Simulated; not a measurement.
# How long does r²SCAN take for C4H6BBrO?

C4H6BBrO (SMILES BrBC1CC=CO1) has 13 atoms, and is taken here as neutral and with spin multiplicity 1. A run at the r²SCAN-D4/def2-SVP level (146 basis functions) took 2.9 s, on 2 threads of an Intel Xeon at 2.7 GHz. Every run below took under ten seconds.

Neighbour distances include: B–Br 1.85 Å, C–O 1.36 to 1.45 Å, C–C 1.32 to 1.56 Å, B–C 1.58 Å. Single points, run with an electronic-structure code. Each one ran with 2 threads of an Intel Xeon at 2.7 GHz.

| Method | Basis | Energy (hartree) | HOMO–LUMO gap (eV) | Wall time | Notes |
| --- | --- | --- | --- | --- | --- |
| r²SCAN-D4 | def2-SVP (146 functions) | −2829.59700 | 2.88 | 2.9 s | no search from other starts |
| HF | STO-3G (54 functions) | −2796.01666 | – | 0.59 s |  |

No ratio is drawn from the two times, since the runs differ in settings.

The r²SCAN-D4/def2-SVP run was launched with `dft run input.yaml --threads 2 --pin off --max-ram 5220MiB --events-out events.jsonl --progress --plain --runs-dir runs`.

Times are wall-clock times, each measured once on a host shared with other jobs, which makes it rough. The program was a development build of December 2026, and later builds may differ in speed. Unless noted, its times include a search for a lower state from other starts. Results belong to these settings; their convergence is not shown here.
